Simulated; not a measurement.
# What PBE and CCSD(T) cost for B4Si

B4Si has 5 atoms, and is taken here with a charge of +1 and with spin multiplicity 2. A run at the CCSD(T)/def2-TZVPP level (166 basis functions) took 38 s, on 4 threads of an Arm Neoverse V2, building on an earlier run. Every run below took under a minute.

Neighbour distances: B–Si 1.98 Å, B–B 1.60 to 1.65 Å. Single points, computed with an electronic-structure code. Settings: unrestricted; no search from other starts; started from an earlier run. Each run used 4 threads of an Arm Neoverse V2.

| Method | Basis | Energy (hartree) | Correlation energy (hartree) | Wall time | Notes |
| --- | --- | --- | --- | --- | --- |
| PBE-D4 | def2-TZVP (161 functions) | −388.04749 | – | 2.0 s | also forces |
| B97M-V | def2-TZVP (161 functions) | −388.33067 | – | 7.5 s |  |
| r²SCAN-D4 | def2-TZVP (161 functions) | −388.25064 | – | 10 s |  |
| LC-ωPBE | def2-TZVP (161 functions) | −388.09539 | – | 5.5 s |  |
| PBE0-D4 | def2-TZVP (161 functions) | −388.07731 | – | 4.9 s |  |
| ωB97M-V | def2-TZVP (161 functions) | −388.27457 | – | 16 s |  |
| MP2 | def2-TZVP (161 functions) | −387.53267 | −0.38940 | 1.9 s | 9 frozen orbitals |
| CCSD(T) | def2-TZVPP (166 functions) | −387.60891 | −0.46556 | 38 s | 9 frozen orbitals |

No ratio to PBE-D4/def2-TZVP is drawn for the higher levels, since the runs differ in settings. ⟨S²⟩ of the unrestricted determinant reaches 1.14, against 0.75 for a pure spin state. The T1 diagnostic reaches 0.067, so coupled cluster is less dependable here than usual.

The CCSD(T)/def2-TZVPP run was launched with `dft run in.yaml --threads 4 --pin off --events-out ev --progress --plain --max-ram 4787MiB`.

Each time is the wall time of a single run on a host shared with other jobs, which makes it rough. The program was a development build of December 2026, and later builds may differ in speed. The results hold for the settings shown, and need not be converged.
